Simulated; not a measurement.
# The cost of calculations on C6H7FN2

C6H7FN2 (SMILES CCc1cnc(F)nc1) has 16 atoms, and is taken here as neutral and with spin multiplicity 1. A run at the CCSD(T)/def2-SVP level (161 basis functions) needed 39 s, on 4 threads of an AMD EPYC 9R14 (Zen 4). Every run below took under a minute.

Neighbour distances: C–F 1.33 Å, C–N 1.33 to 1.34 Å, C–C 1.41 to 1.54 Å, C–H 1.11 Å. Single points, computed with an electronic-structure code. Each one ran with 4 threads of an AMD EPYC 9R14 (Zen 4).

| Method | Basis | Energy (hartree) | Correlation energy (hartree) | Wall time | Notes |
| --- | --- | --- | --- | --- | --- |
| MP2 | def2-TZVPP (377 functions) | −441.39273 | −1.60337 | 9.3 s | 9 frozen orbitals |
| CCSD(T) | def2-SVP (161 functions) | −440.68418 | −1.39797 | 39 s | 9 frozen orbitals |

No cost ratio is given, since the runs differ in settings.

Another geometry was used too. Neighbour distances: C–F 1.33 Å, C–N 1.31 to 1.32 Å, C–C 1.39 to 1.53 Å, C–H 1.08 to 1.09 Å. Single point, computed with an electronic-structure code. Settings: def2-SVP (161 functions); no search from other starts. r²SCAN-D4 took 1.4 s on 4 threads of an AMD EPYC 9R14 (Zen 4). Result: energy −441.63671 hartree.

The CCSD(T)/def2-SVP run was launched with `dft run input.yaml --threads 4 --pin off --max-ram 7830MiB --events-out events.jsonl --progress --plain --runs-dir runs`.

Times are wall-clock times, each measured once on a shared host, where other jobs can slow it. The program was a development build of December 2026, and later builds may differ in speed. Unless noted, its times include a search for a lower state from other starts. Results belong to these settings; their convergence is not shown here.
